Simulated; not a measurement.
# How long does CCSD(T) take for CHAlFSi?

CHAlFSi (SMILES [F][AlH][C]#[Si]) has 5 atoms, and is taken here as neutral and with spin multiplicity 2. A run at the CCSD(T)/def2-SVP level (69 basis functions) took 13 s, on 1 thread of an Intel Xeon Platinum 8375C (Ice Lake). Every run below took under a minute.

Neighbour distances: Al–F 1.67 Å, Si–C 1.72 Å, Al–C 1.91 Å, Al–H 1.58 Å. Single points, run with an electronic-structure code. Settings: unrestricted. Each one ran with 1 thread of an Intel Xeon Platinum 8375C (Ice Lake).
- MP2 (def2-TZVPP, 160 functions; 12 frozen orbitals): 38 s; energy −669.31804 hartree, correlation energy −0.52821 hartree
- CCSD(T) (def2-SVP, 69 functions; 12 frozen orbitals): 13 s; energy −668.89503 hartree, correlation energy −0.46332 hartree

No ratio is drawn from the two times, since the runs differ in settings. ⟨S²⟩ of the unrestricted determinant reaches 0.98, against 0.75 for a pure spin state.

Another geometry was used too. Neighbour distances: Al–F 1.73 Å, Si–C 1.67 Å, Al–C 1.84 Å, Al–H 1.60 Å. Single point, computed with an electronic-structure code. Settings: def2-TZVPD (172 functions); unrestricted. PBE0 took 18 s on 1 thread of an Intel Xeon 6975P-C (Granite Rapids). Result: energy −670.10641 hartree.

The CCSD(T)/def2-SVP run was launched with `dft run input.yaml --threads 1 --pin off --max-ram 2610MiB --events-out events.jsonl --progress --plain --runs-dir runs`.

Each time is the wall time of a single run on a shared host, where other jobs can slow it. The times of the program are those of a development build of December 2026. Unless noted, its times include a search for a lower state from other starts. Results belong to these settings; their convergence is not shown here.
